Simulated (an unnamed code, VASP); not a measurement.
# B64P64O at 3 levels of theory: results, times and hardware

The system is a supercell of composition B64P64O. A run at the HSE06 level (129 atoms, 1×1×1 shifted k mesh) finished in 27 s in the unnamed code, on one NVIDIA H100 GPU and 4 threads of an AMD EPYC 7R13 (Zen 3).

Cell: 129 atoms, edges of 12.864 Å, angles of 60°, 11.67 Å³ per atom. Single points with forces, run with the unnamed code. Settings: a 1×1×1 shifted k mesh; no spin polarisation. Each one ran with one NVIDIA H100 GPU and 4 threads of an AMD EPYC 7R13 (Zen 3).
- r²SCAN (plane waves to 500 eV with PAW (an earlier set)): 5.6 s; gap 0.92 eV, largest force 0.200 eV/Å
- HSE06 (plane waves to 420 eV with PAW (an earlier set)): 27 s; gap 1.46 eV, largest force 0.299 eV/Å

No ratio is drawn from the two times, since the runs differ in settings.

Cell: 129 atoms, edges of 12.864 Å, angles of 60°, 11.67 Å³ per atom. Its atoms' positions may differ from those above. Single point with forces and stress, computed with VASP 6.6.1. Settings: plane waves to 520 eV with PAW (B, O, P); a 1×1×1 shifted k mesh; no spin polarisation; PBE, with 4 MPI ranks on an Intel Xeon Platinum 8375C (Ice Lake). Result: gap 1.43 eV, pressure 1.5 GPa, largest force 0.178 eV/Å.

Times are wall-clock times, each measured once on a host shared with other jobs, which makes it rough. Other jobs may have used the GPU too. The unnamed code was a development build of December 2026, and later builds may differ in speed. Gaps lie between the cell's highest filled and lowest empty level on the k mesh. Results belong to these settings; their convergence is not shown here.
